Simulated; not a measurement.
# Timings for YAgSb2: PBE, r²SCAN and more

The system is a crystal of composition YAgSb2. A relaxation of cell and atoms at the r²SCAN level (8 atoms, 10×10×4 k mesh) needed 7.6 min, on 1 thread of an Arm Neoverse V2.

Starting cell: 8 atoms, space group P4/nmm, edges of 4.289, 4.289 and 10.714 Å, angles of 90°, 24.64 Å³ per atom. Relaxations of cell and atoms, computed with an electronic-structure code. Settings: no spin polarisation.

| Method | Basis | k mesh | Relaxed volume (Å³/atom) | Gap (eV) | Wall time | Hardware | Notes |
| --- | --- | --- | --- | --- | --- | --- | --- |
| LDA | PAW, 420 eV | 8×8×4 | 22.80 | none | 2.3 min | 2 threads, Arm Neoverse V1 |  |
| PBE | PAW, 420 eV | 10×10×4 | 24.70 | none | 5.0 min | 1 thread, Arm Neoverse V1 |  |
| r²SCAN | PAW, 500 eV | 10×10×4 | 24.64 | none | 7.6 min | 1 thread, Arm Neoverse V2 | also fields on a grid |

No ratio to PBE is drawn for r²SCAN, since the runs differ in hardware and settings.

The r²SCAN run was launched with `dft run input.yaml --threads 1 --pin off --max-ram 2560MiB --backend cpu --events-out ev --progress --plain --runs-dir out`.

Each time is the wall time of a single run on a shared host, where other jobs can slow it. The program was a development build of December 2026, and later builds may differ in speed. The results hold for the settings shown, and need not be converged.
